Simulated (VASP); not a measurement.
# What LDA and r²SCAN cost for Zr3O

The system is a crystal of composition Zr3O. A relaxation of cell and atoms at the r²SCAN level (8 atoms, 7×7×6 k mesh) took 25 min in VASP, with 4 MPI ranks on an Intel Xeon Platinum 8488C (Sapphire Rapids).

Starting cell: 8 atoms, space group P6_322, edges of 5.617, 5.617 and 5.185 Å, angles of 90°, 90° and 120°, 17.71 Å³ per atom. Relaxations of cell and atoms, computed with VASP 6.6.1. Settings: plane waves to 600 eV with PAW (O, Zr_sv); no spin polarisation.

| Method | k mesh | Relaxed volume (Å³/atom) | Gap (eV) | Wall time | Hardware |
| --- | --- | --- | --- | --- | --- |
| LDA | 6×6×4 | 16.99 | none | 13 min | 1 MPI rank, Intel Xeon |
| PBEsol | 9×9×8 | 17.42 | none | 36 min | 1 MPI rank, Intel Xeon |
| r²SCAN | 7×7×6 | 17.98 | none | 25 min | 4 MPI ranks, Intel Xeon Platinum 8488C (Sapphire Rapids) |

No ratio to LDA is drawn for r²SCAN, since the runs differ in hardware and settings. The time of r²SCAN includes a first step with PBE, which took 98 s.

Each step of the r²SCAN run was launched with `mpirun -np 4 vasp_std > vasp.out`.

Each time is the wall time of a single run on a host shared with other jobs, which makes it rough. Results belong to these settings; their convergence is not shown here.
